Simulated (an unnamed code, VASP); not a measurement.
# How long does HSE06 take for Cd2TeO?

The system is a crystal of composition Cd2TeO. A run at the HSE06 level (4 atoms, 4×4×2 k mesh) finished in 16 min in VASP, with 1 MPI rank on an AMD EPYC 9R45 (Zen 5).

Cell: 4 atoms, space group P4/mmm, edges of 3.982, 3.982 and 5.399 Å, angles of 90°, 21.40 Å³ per atom. Single points with forces and stress, computed with VASP 6.6.1. Settings: plane waves to 520 eV with PAW (Cd, O, Te); no spin polarisation. Each one ran with 1 MPI rank on an AMD EPYC 9R45 (Zen 5).

| Method | k mesh | Gap (eV) | Pressure (GPa) | Wall time | Notes |
| --- | --- | --- | --- | --- | --- |
| PBE | 4×4×4 | none | 2.6 | 22 s |  |
| r²SCAN | 4×4×4 | none | 0.4 | 85 s |  |
| HSE06 | 4×4×2 | none | −0.1 | 16 min | also fields on a grid |

On like hardware and at like settings, r²SCAN took about 3.9 times as long as PBE. No ratio to PBE is drawn for HSE06, since the runs differ in settings. The times of r²SCAN and HSE06 include a first step with PBE, which took 18 s and 15 s.

The cell is the same as above. Single points, run with the unnamed code. Settings: no spin polarisation.

| Method | Basis | k mesh | Gap (eV) | Pressure (GPa) | Notes |
| --- | --- | --- | --- | --- | --- |
| PBE | PAW, 420 eV | 4×4×4 | none | 2.3 | also forces, stress and fields on a grid |
| r²SCAN | PAW, 500 eV | 6×6×4 | none | – | also optical spectra |
| HSE06 | PAW, 420 eV | 4×4×2 | none | −0.3 | also forces and stress |

No ratio to PBE is drawn for r²SCAN or HSE06, since the runs differ in hardware or settings.

Starting cell: 4 atoms, space group P4/mmm, edges of 4.005, 4.005 and 5.501 Å, angles of 90°, 22.06 Å³ per atom. Relaxation of cell and atoms, run with VASP 6.6.1. Settings: plane waves to 600 eV with PAW (Cd, O, Te); a 6×6×4 k mesh; no spin polarisation. r²SCAN took 13 min with 1 MPI rank on an Intel Xeon Platinum 8259CL (Cascade Lake). Result: relaxed volume 21.50 Å³/atom, no gap.

The time of r²SCAN includes a first step with PBE, which took 42 s.

Each step of the HSE06 (VASP) run was launched with `mpirun -np 1 vasp_std > vasp.out`.

Each time is the wall time of a single run on a shared host, where other jobs can slow it. The 4×4×2 mesh is coarse, and a denser one would cost more. Results belong to these settings; their convergence is not shown here.
